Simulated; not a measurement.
# The cost of calculations on WTe2

WTe2 has 3 atoms, and is taken here as neutral and with spin multiplicity 1. A run at the CCSD(T)/def2-TZVPP level (156 basis functions) needed 93 s, on 2 threads of an AMD EPYC 9R14 (Zen 4), building on an earlier run. Every run below took under five minutes.

Neighbour distances: W–Te 2.56 Å, Te–Te 2.73 Å. Single points, run with an electronic-structure code. Settings: no search from other starts; core potential; started from an earlier run. Hardware for each run: 2 threads of an AMD EPYC 9R14 (Zen 4).
- LDA (def2-TZVP, 140 functions): 2.2 s; energy −602.19511 hartree
- PBE-D4 (def2-TZVP, 140 functions; also forces): 2.3 s; energy −603.10455 hartree, HOMO–LUMO gap 0.03 eV, dipole 0.84 D
- r²SCAN-D4 (def2-TZVP, 140 functions): 4.0 s; energy −603.29951 hartree, HOMO–LUMO gap 0.40 eV
- PBE0-D4 (def2-TZVP, 140 functions): 2.4 s; energy −603.07510 hartree, HOMO–LUMO gap 2.06 eV
- r²SCAN0-D4 (def2-TZVP, 140 functions): 10 s; energy −603.18136 hartree, HOMO–LUMO gap 2.28 eV
- CCSD(T) (def2-TZVPP, 156 functions; 8 frozen orbitals): 93 s; energy −601.64390 hartree, correlation energy −1.32866 hartree

No ratio to PBE-D4/def2-TZVP is drawn for the higher levels, since the runs differ in settings. The T1 diagnostic reaches 0.051, so coupled cluster is less dependable here than usual.

The CCSD(T)/def2-TZVPP run was launched with `dft run in.yaml --threads 2 --pin off --events-out ev --progress --plain --max-ram 4352MiB`.

Each time is the wall time of a single run on a shared host, where other jobs can slow it. The times of the program are those of a development build of December 2026. The results hold for the settings shown, and need not be converged.
